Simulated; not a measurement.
# Timings for C4H14NiSe2: PBE, PBE0 and more

C4H14NiSe2 has 21 atoms, and is taken here with a charge of +1 and with spin multiplicity 2. A run at the PBE0-D4/def2-TZVP level (349 basis functions) finished in 2.6 min, on 4 threads of an Intel Xeon Platinum 8488C (Sapphire Rapids).

Neighbour distances: Ni–Se 2.22 Å, C–Se 1.98 Å, Ni–H 1.51 Å, C–H 1.11 Å. Single points, computed with an electronic-structure code. Settings: def2-TZVP (349 functions); unrestricted; no search from other starts. Each run used 4 threads of an Intel Xeon Platinum 8488C (Sapphire Rapids).

| Method | Energy (hartree) | Wall time | Notes |
| --- | --- | --- | --- |
| PBE-D4 | −6470.96201 | 14 s | started from an earlier run |
| r²SCAN-D4 | −6471.99939 | 45 s | started from an earlier run |
| PBE0-D4 | −6471.12675 | 2.6 min |  |

No ratio to PBE-D4 is drawn for r²SCAN-D4 or PBE0-D4, because of different settings or a start from an earlier run.

The PBE0-D4 run was launched with `dft run in.yaml --threads 4 --pin off --events-out ev --progress --plain --max-ram 8704MiB`.

Each time is the wall time of a single run on a shared host, where other jobs can slow it. The times of the program are those of a development build of December 2026. The results hold for the settings shown, and need not be converged.
